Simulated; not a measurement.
Zr2Cl8 at 4 levels of theory: results, times and hardware

Zr2Cl8 has 10 atoms, and is taken here with a charge of +1 and with spin multiplicity 2. A run at the B3LYP-D4/def2-TZVP level (376 basis functions) needed 28 s, on one NVIDIA H100 GPU and 2 threads of an AMD EPYC 7R13 (Zen 3), building on an earlier run. Every run below took under five minutes.

Neighbour distances: Zr–Zr 3.63 Å, Zr–Cl 2.32 to 3.16 Å. Single points, run with an electronic-structure code. Settings: def2-TZVP (376 functions); unrestricted; no search from other starts; core potential. Each one ran with one NVIDIA H100 GPU and 2 threads of an AMD EPYC 7R13 (Zen 3).

Method    Energy (hartree)  Wall time  Notes
PBE-D4    −3774.66459       13 s       started from an earlier run
B3LYP-D4  −3776.26607       28 s       started from an earlier run
PBE0-D4   −3774.86814       23 s

No ratio to PBE-D4 is drawn for B3LYP-D4 or PBE0-D4, because of different settings or a start from an earlier run. A busy host probably lengthened the run of PBE-D4.

The starting geometry is the same as above. Geometry optimisation, run with an electronic-structure code. Settings: def2-SVP (206 functions); unrestricted; no search from other starts; core potential. r²SCAN-D4 took 3.1 min on one NVIDIA H100 GPU and 2 threads of an AMD EPYC 7R13 (Zen 3). Result: energy −3774.68853 hartree.

The B3LYP-D4/def2-TZVP run was launched with:
    dft run in.yaml --threads 2 --pin off --events-out ev --progress --plain --max-ram 32768MiB --backend cuda --devices 0, --max-vram 18GiB

Each time is the wall time of a single run on a host shared with other jobs, which makes it rough. Other jobs may have used the GPU too. The times of the program are those of a development build of December 2026. The results hold for the settings shown, and need not be converged.
